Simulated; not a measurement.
# Timings for AlP2H: PBE, CCSD(T) and more

AlP2H has 4 atoms, and is taken here as neutral and with spin multiplicity 1. A run at the CCSD(T)/cc-pVDZ level (59 basis functions) needed 13 s, on 1 thread of an Arm Neoverse V1. Every run below took under five minutes.

Neighbour distances: Al–P 2.19 to 2.24 Å, P–H 1.44 Å. Single points, run with an electronic-structure code. Each run used 1 thread of an Arm Neoverse V1.

| Method | Basis | Energy (hartree) | Correlation energy (hartree) | Wall time | Notes |
| --- | --- | --- | --- | --- | --- |
| BLYP | cc-pVDZ (59 functions) | −925.66748 | – | 23 s | unrestricted |
| PBE | cc-pVDZ (59 functions) | −925.21516 | – | 21 s | unrestricted |
| r²SCAN | cc-pVDZ (59 functions) | −925.58586 | – | 50 s | unrestricted |
| HF | cc-pVDZ (59 functions) | −923.92378 | – | 9.0 s | unrestricted |
| B3LYP | cc-pVDZ (59 functions) | −925.71710 | – | 19 s | unrestricted |
| PBE0 | cc-pVDZ (59 functions) | −925.29075 | – | 22 s | unrestricted |
| ωB97M-V | cc-pVDZ (59 functions) | −925.59358 | – | 96 s | unrestricted |
| B2PLYP | cc-pVDZ (59 functions) | −925.27358 | – | 23 s | 15 frozen orbitals; unrestricted |
| MP2 | cc-pVDZ (59 functions) | −924.16062 | −0.23684 | 10 s | 15 frozen orbitals; unrestricted |
| RPA@PBE | cc-pVDZ (59 functions) | −924.37010 | −0.48531 | 33 s | 15 frozen orbitals; unrestricted |
| FIC-NEVPT4(SD)(4,3) | 6-31G (41 functions) | −923.94116 | – | 2.1 s | frozen core |
| CCSD(T) | cc-pVDZ (59 functions) | −924.22198 | −0.34619 | 13 s | 15 frozen orbitals |

No ratio to PBE/cc-pVDZ is drawn for the higher levels, because of different settings or searches for a lower state. ⟨S²⟩ of the unrestricted determinant reaches 1.30, against 0.00 for a pure spin state. The T1 diagnostic reaches 0.092, so coupled cluster is less dependable here than usual.

The CCSD(T)/cc-pVDZ run was launched with `dft run in.yaml --threads 1 --pin off --events-out ev --progress --plain --max-ram 2393MiB`.

Times are wall-clock times, each measured once on a shared host, where other jobs can slow it. The times of the program are those of a development build of December 2026. Unless noted, its times include a search for a lower state from other starts. The results hold for the settings shown, and need not be converged.
